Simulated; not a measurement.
# AlBSiH5Cl at 2 levels of theory: results, times and hardware

AlBSiH5Cl has 9 atoms, and is taken here as neutral and with spin multiplicity 1. A run at the r²SCAN-D4/def2-SVP level (93 basis functions) finished in 1.7 s, on 2 threads of an Intel Xeon Platinum 8259CL (Cascade Lake). Every run below took under ten seconds.

Neighbour distances include: Al–Cl 2.16 Å, Al–Si 2.51 Å, B–Cl 2.00 Å, B–Si 2.00 Å. Single points, run with an electronic-structure code. Each run used 2 threads of an Intel Xeon Platinum 8259CL (Cascade Lake).

| Method | Basis | Energy (hartree) | HOMO–LUMO gap (eV) | Wall time | Notes |
| --- | --- | --- | --- | --- | --- |
| r²SCAN-D4 | def2-SVP (93 functions) | −1019.51021 | 2.04 | 1.7 s | no search from other starts |
| HF | STO-3G (37 functions) | −1006.49075 | – | 0.22 s |  |

No cost ratio is given, since the runs differ in settings.

The r²SCAN-D4/def2-SVP run was launched with `dft run input.yaml --threads 2 --pin off --max-ram 4350MiB --events-out events.jsonl --progress --plain --runs-dir runs`.

Times are wall-clock times, each measured once on a shared host, where other jobs can slow it. The program was a development build of December 2026, and later builds may differ in speed. Unless noted, its times include a search for a lower state from other starts. Results belong to these settings; their convergence is not shown here.
